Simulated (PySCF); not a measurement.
# Timings for LaH5O: HF and CAM-B3LYP

LaH5O has 7 atoms, and is taken here as neutral and with spin multiplicity 1. A run at the CAM-B3LYP level (72 basis functions) needed 3.1 s in PySCF, on 2 threads of an Arm Neoverse V2, building on an earlier run. Every run below took under ten seconds.

Neighbour distances: La–O 2.49 Å, La–H 2.13 to 2.47 Å, O–H 0.96 to 1.02 Å. Single points with forces, run with PySCF 2.14.0. Settings: La lcecp-1-SVP with ECP46, H def2-SVP, O def2-SVP (72 functions); density fitting; started from an earlier run. Each run used 2 threads of an Arm Neoverse V2.

| Method | Energy (hartree) | HOMO–LUMO gap (eV) | Dipole (D) | Wall time |
| --- | --- | --- | --- | --- |
| HF | −108.81203 | 10.22 | 4.16 | 1.0 s |
| CAM-B3LYP | −109.63203 | 7.17 | 3.96 | 3.1 s |

No ratio is drawn from the two times, because of a start from an earlier run.

The CAM-B3LYP run was launched with `OMP_NUM_THREADS=2 python run.py`.

Each time is the wall time of a single run on a shared host, where other jobs can slow it. Results belong to these settings; their convergence is not shown here.
